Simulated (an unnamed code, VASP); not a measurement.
BaHg2O3: PBEsol and r²SCAN

The system is a crystal of composition BaHg2O3. A relaxation of cell and atoms at the r²SCAN+rVV10 level (6 atoms, 6×6×6 k mesh) needed 1.8 min in the unnamed code, on 2 threads of an Arm Neoverse V2.

Starting cell: 6 atoms, space group Cmmm, edges of 6.838, 6.838 and 3.612 Å, angles of 90°, 90° and 134.7°, 20.01 Å³ per atom. Relaxation of cell and atoms, computed with the unnamed code. Settings: plane waves to 500 eV with PAW; a 6×6×6 k mesh; no spin polarisation. r²SCAN+rVV10 took 1.8 min on 2 threads of an Arm Neoverse V2. Result: relaxed volume 19.96 Å³/atom, no gap.

The cell is the same as at the start above. Single point with forces and stress, computed with VASP 6.6.1. Settings: plane waves to 600 eV with PAW (Ba_sv, Hg, O); a 4×4×6 k mesh; no spin polarisation; PBEsol. Result: no gap, pressure 1.4 GPa, largest force 0.152 eV/Å.

The r²SCAN+rVV10 run was launched with:
    dft run input.yaml --threads 2 --pin off --max-ram 2211MiB --backend cpu --events-out ev --progress --plain --runs-dir out

Times are wall-clock times, each measured once on a shared host, where other jobs can slow it. The times of the unnamed code are those of a development build of December 2026. The results hold for the settings shown, and need not be converged.
